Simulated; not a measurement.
# What PBE and CCSD(T) cost for CH6GeSeSi

CH6GeSeSi (SMILES [CH2]1[GeH2][SiH2][Se]1) has 10 atoms, and is taken here as neutral and with spin multiplicity 1. A run at the CCSD(T)/def2-TZVPP level (253 basis functions) needed 5.2 min, on 4 threads of an Arm Neoverse V1. Every run below took under ten minutes.

Neighbour distances include: Si–Se 2.30 Å, Ge–Si 2.37 Å, C–Se 1.98 Å, Ge–C 1.98 Å. Single points, run with an electronic-structure code. Hardware for each run: 4 threads of an Arm Neoverse V1.

| Method | Basis | Energy (hartree) | Correlation energy (hartree) | HOMO–LUMO gap (eV) | Dipole (D) | Wall time | Notes |
| --- | --- | --- | --- | --- | --- | --- | --- |
| PBE-D4 | def2-TZVPP (253 functions) | −4808.92567 | – | 3.92 | 1.26 | 4.4 s | also forces |
| r²SCAN-D4 | def2-TZVPP (253 functions) | −4809.73254 | – | 4.39 | 1.35 | 8.5 s | also forces |
| PBE0-D4 | def2-TZVPP (253 functions) | −4809.09470 | – | 5.85 | – | 7.0 s |  |
| ωB97M-V | def2-TZVPP (253 functions) | −4809.49714 | – | 9.72 | 1.38 | 20 s | also forces |
| ωB97X-V | def2-TZVPP (253 functions) | −4809.33515 | – | 10.09 | – | 14 s |  |
| B2PLYP | def2-TZVPP (253 functions) | −4808.89021 | – | – | – | 9.5 s | 24 frozen orbitals |
| MP2 | def2-QZVPP (485 functions) | −4807.05000 | −1.41157 | – | – | 49 s | 24 frozen orbitals |
| CCSD(T) | def2-TZVPP (253 functions) | −4806.43443 | −0.89552 | – | – | 5.2 min | 24 frozen orbitals |

On like hardware and at like settings, r²SCAN-D4/def2-TZVPP took about 1.9 times as long as PBE-D4/def2-TZVPP, and ωB97M-V/def2-TZVPP about 4.5 times. No ratio to PBE-D4/def2-TZVPP is drawn for the other higher levels, since the runs differ in settings.

The CCSD(T)/def2-TZVPP run was launched with `dft run in.yaml --threads 4 --pin off --events-out ev --progress --plain --max-ram 10444MiB`.

Each time is the wall time of a single run on a shared host, where other jobs can slow it. The times of the program are those of a development build of December 2026. Unless noted, its times include a search for a lower state from other starts. Results belong to these settings; their convergence is not shown here.
